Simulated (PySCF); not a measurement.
CH3F2NO: results and run times by method

CH3F2NO (SMILES FF.NC=O) has 8 atoms, and is taken here as neutral and with spin multiplicity 1. An NMR calculation at the PBE0/pcSseg-2 level (222 basis functions) took 22 s in PySCF, on 1 thread of an Arm Neoverse V2.

Neighbour distances include: F–F 1.38 Å, C–O 1.21 Å, C–N 1.35 Å, N–H 1.01 Å. No bond of normal length joins F2 and CH3NO, which come within 2.81 Å. TDDFT calculation with polarisability, run with PySCF 2.14.0 (with in-house routines). Settings: def2-SVPD (133 functions); density fitting. CAM-B3LYP (6 singlets and 2 triplets) took 11 s on 1 thread of an Arm Neoverse V2. Result: lowest singlet excitation 4.38 eV, HOMO–LUMO gap 6.90 eV.

The geometry is the same as above. NMR calculation with field gradients and a triplet excitation, run with PySCF 2.14.0 (with in-house routines). Settings: pcSseg-2 (222 functions); density fitting. PBE0 took 22 s on 1 thread of an Arm Neoverse V2. Result: mean C shielding 19.1 ppm, mean H shielding 25.37 ppm, HOMO–LUMO gap 4.41 eV.

Each time is the wall time of a single run on a host shared with other jobs, which makes it rough. Results belong to these settings; their convergence is not shown here.
